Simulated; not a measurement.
# C5H5F3: results and run times by method

C5H5F3 has 13 atoms, and is taken here with a charge of +1 and with spin multiplicity 2. A run at the HSE06/x2c-TZVPPall level (318 basis functions) needed 87 s, on 4 threads of an Arm Neoverse V1.

Neighbour distances: C–F 1.35 to 1.37 Å, C–C 1.33 to 1.54 Å, C–H 1.08 to 1.09 Å. Single points with forces, run with an electronic-structure code. Each run used 4 threads of an Arm Neoverse V1.
- CAM-B3LYP-D3(BJ)-ATM (pcseg-2, 310 functions; unrestricted): 95 s; energy −492.70053 hartree
- HSE06 (x2c-TZVPPall, 318 functions; restricted open-shell): 87 s; energy −492.67400 hartree

No ratio is drawn from the two times, since the runs differ in settings.

The HSE06/x2c-TZVPPall run was launched with `dft run in.yaml --threads 4 --pin off --events-out ev --progress --plain --max-ram 11315MiB`.

Times are wall-clock times, each measured once on a host shared with other jobs, which makes it rough. The times of the program are those of a development build of December 2026. Unless noted, its times include a search for a lower state from other starts. Results belong to these settings; their convergence is not shown here.
